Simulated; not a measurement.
# CuIn2O4: results and run times by method

The system is a crystal of composition CuIn2O4. A relaxation of cell and atoms at the r²SCAN level (7 atoms, 7×7×7 k mesh) finished in 89 s, on 2 threads of an Arm Neoverse V2. Every run below took under five minutes.

Starting cell: 7 atoms, space group I4/mmm, edges of 6.657 Å, angles of 145.4°, 145.4° and 49.7°, 13.51 Å³ per atom. Relaxations of cell and atoms, computed with an electronic-structure code. Settings: a 7×7×7 k mesh; no spin polarisation. Each one ran with 2 threads of an Arm Neoverse V2.
- LDA (plane waves to 420 eV with PAW (an earlier set)): 46 s; relaxed volume 11.06 Å³/atom, no gap
- PBE (plane waves to 420 eV with PAW (an earlier set)): 45 s; relaxed volume 11.95 Å³/atom, no gap
- r²SCAN (plane waves to 500 eV with PAW (an earlier set)): 89 s; relaxed volume 11.44 Å³/atom, no gap

No ratio to PBE is drawn for r²SCAN, since the runs differ in settings.

The r²SCAN run was launched with `dft run input.yaml --threads 2 --pin off --max-ram 5632MiB --backend cpu --events-out ev --progress --plain --runs-dir out`.

Each time is the wall time of a single run on a host shared with other jobs, which makes it rough. The times of the program are those of a development build of December 2026. The results hold for the settings shown, and need not be converged.
